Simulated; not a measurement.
The cost of calculations on C2H6BFO

C2H6BFO has 11 atoms, and is taken here with a charge of +1 and with spin multiplicity 2. A run at the B2PLYP/6-31G level (57 basis functions) took 7.0 s, on 4 threads of an Arm Neoverse V1. Every run below took under ten seconds.

Neighbour distances include: C–F 1.36 Å, C–O 1.50 Å, B–O 1.72 Å, C–C 1.49 Å. Single points, run with an electronic-structure code. Hardware for each run: 4 threads of an Arm Neoverse V1.

Method  Basis                     Energy (hartree)  Wall time  Notes
LDA     cc-pVDZ (100 functions)   −277.12964        1.9 s      unrestricted; also forces
ωB97    def2-SVP (100 functions)  −279.05921        6.0 s      restricted open-shell
B2PLYP  6-31G (57 functions)      −279.04699        7.0 s      5 frozen orbitals; unrestricted; scalar-relativistic; also forces

No ratio to LDA/cc-pVDZ is drawn for ωB97/def2-SVP or B2PLYP/6-31G, since the runs differ in settings.

The B2PLYP/6-31G run was launched with:
    dft run in.yaml --threads 4 --pin off --events-out ev --progress --plain --max-ram 10444MiB

Each time is the wall time of a single run on a shared host, where other jobs can slow it. The program was a development build of December 2026, and later builds may differ in speed. Unless noted, its times include a search for a lower state from other starts. Results belong to these settings; their convergence is not shown here.
